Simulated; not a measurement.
# C2H5ClSi at 2 levels of theory: results, times and hardware

C2H5ClSi (SMILES C[C]([SiH2+])Cl) has 9 atoms, and is taken here with a charge of +1 and with spin multiplicity 2. A run at the r²SCAN-D4/def2-SVP level (89 basis functions) finished in 2.0 s, on 2 threads of an Intel Xeon 6975P-C (Granite Rapids). Every run below took under ten seconds.

Neighbour distances include: C–Cl 1.70 Å, Si–C 1.84 Å, C–C 1.47 Å, Si–H 1.45 Å. Single points, computed with an electronic-structure code. Settings: unrestricted. Each run used 2 threads of an Intel Xeon 6975P-C (Granite Rapids).
- r²SCAN-D4 (def2-SVP, 89 functions; no search from other starts): 2.0 s; energy −828.16386 hartree
- HF (STO-3G, 33 functions): 0.16 s; energy −817.63959 hartree

No cost ratio is given, since the runs differ in settings.

The r²SCAN-D4/def2-SVP run was launched with `dft run input.yaml --threads 2 --pin off --max-ram 4350MiB --events-out events.jsonl --progress --plain --runs-dir runs`.

Each time is the wall time of a single run on a host shared with other jobs, which makes it rough. The times of the program are those of a development build of December 2026. Unless noted, its times include a search for a lower state from other starts. Results belong to these settings; their convergence is not shown here.
